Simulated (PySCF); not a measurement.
# What B97-D and PBE0 cost for C4H10GeO

C4H10GeO (SMILES C=CCC[O][GeH3]) has 16 atoms, and is taken here as neutral and with spin multiplicity 1. An NMR calculation at the PBE0/pcSseg-1 level (176 basis functions) finished in 36 s in PySCF, on 1 thread of an Arm Neoverse N1.

Neighbour distances include: Ge–O 1.74 Å, C–O 1.41 Å, C–C 1.32 to 1.53 Å, Ge–H 1.49 to 1.51 Å. NMR calculations, run with PySCF 2.14.0 (with in-house routines). Settings: density fitting. Each one ran with 1 thread of an Arm Neoverse N1.

| Method | Basis | Mean C shielding (ppm) | Mean H shielding (ppm) | HOMO–LUMO gap (eV) | Wall time | Notes |
| --- | --- | --- | --- | --- | --- | --- |
| B97-D | def2-SVPD (221 functions) | 102.5 | 27.51 | 5.50 | 95 s |  |
| revPBE | def2-SVP (152 functions) | 103.3 | 27.48 | 5.49 | 35 s |  |
| PBE0 | pcSseg-1 (176 functions) | 90.9 | 27.35 | 7.80 | 36 s | also field gradients |

No ratio to B97-D/def2-SVPD is drawn for PBE0/pcSseg-1, since the runs differ in settings.

Times are wall-clock times, each measured once on a host shared with other jobs, which makes it rough. The results hold for the settings shown, and need not be converged.
